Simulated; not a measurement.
How long does HSE06 take for TiIn14O24?

The system is a supercell of composition TiIn14O24 with a charge of −2 per cell. A run at the HSE06 level (39 atoms, 1×1×1 shifted k mesh) finished in 56 s, on 8 threads of an Arm Neoverse V1, building on an earlier run. Every run below took under a minute.

Cell: 39 atoms, edges of 8.910 Å, angles of 109.5°, 13.96 Å³ per atom. Single points with forces, run with an electronic-structure code. Settings: a 1×1×1 shifted k mesh; no spin polarisation. Hardware for each run: 8 threads of an Arm Neoverse V1.

Method  Basis                         Gap (eV)  Largest force (eV/Å)  Wall time  Notes
PBE     PAW (an earlier set), 550 eV  3.07      0.029                 8.9 s
r²SCAN  PAW (an earlier set), 500 eV  3.48      0.219                 10 s
HSE06   PAW (an earlier set), 420 eV  4.68      0.348                 56 s       started from an earlier run; also populations and analysis of states

No ratio to PBE is drawn for r²SCAN or HSE06, since the runs differ in settings.

The HSE06 run was launched with:
    dft run input.yaml --threads 8 --pin off --max-ram 18841MiB --backend cpu --events-out ev --progress --plain --runs-dir out

Times are wall-clock times, each measured once on a shared host, where other jobs can slow it. The times of the program are those of a development build of December 2026. Gaps lie between the cell's highest filled and lowest empty level on the k mesh. The 1×1×1 mesh is coarse, and a denser one would cost more. Results belong to these settings; their convergence is not shown here.
